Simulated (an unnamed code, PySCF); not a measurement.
# How long does PBE0 take for C3H5NOSi?

C3H5NOSi (SMILES [SiH3]c1ccon1) has 11 atoms, and is taken here as neutral and with spin multiplicity 1. An NMR calculation at the PBE0/pcSseg-1 level (134 basis functions) took 19 s in PySCF, on 1 thread of an AMD EPYC 7571.

Neighbour distances include: Si–C 1.88 Å, N–O 1.35 Å, C–O 1.34 Å, C–N 1.31 Å. Single points, run with the unnamed code. Each one ran with 2 threads of an Arm Neoverse V1.

| Method | Basis | Energy (hartree) | Notes |
| --- | --- | --- | --- |
| r²SCAN-D4 | def2-SVP (113 functions) | −536.29149 | no search from other starts |
| HF | STO-3G (39 functions) | −528.27940 |  |

Another geometry was used too. Neighbour distances include: Si–C 1.88 Å, N–O 1.36 Å, C–O 1.34 Å, C–N 1.31 Å. NMR calculation, computed with PySCF 2.14.0 (with in-house routines). Settings: pcSseg-1 (134 functions); density fitting. PBE0 took 19 s on 1 thread of an AMD EPYC 7571. Result: mean C shielding 41.1 ppm, mean H shielding 25.90 ppm, HOMO–LUMO gap 7.13 eV.

The r²SCAN-D4/def2-SVP run was launched with `dft run input.yaml --threads 2 --pin off --max-ram 4350MiB --events-out events.jsonl --progress --plain --runs-dir runs`.

Times are wall-clock times, each measured once on a host shared with other jobs, which makes it rough. Results belong to these settings; their convergence is not shown here.
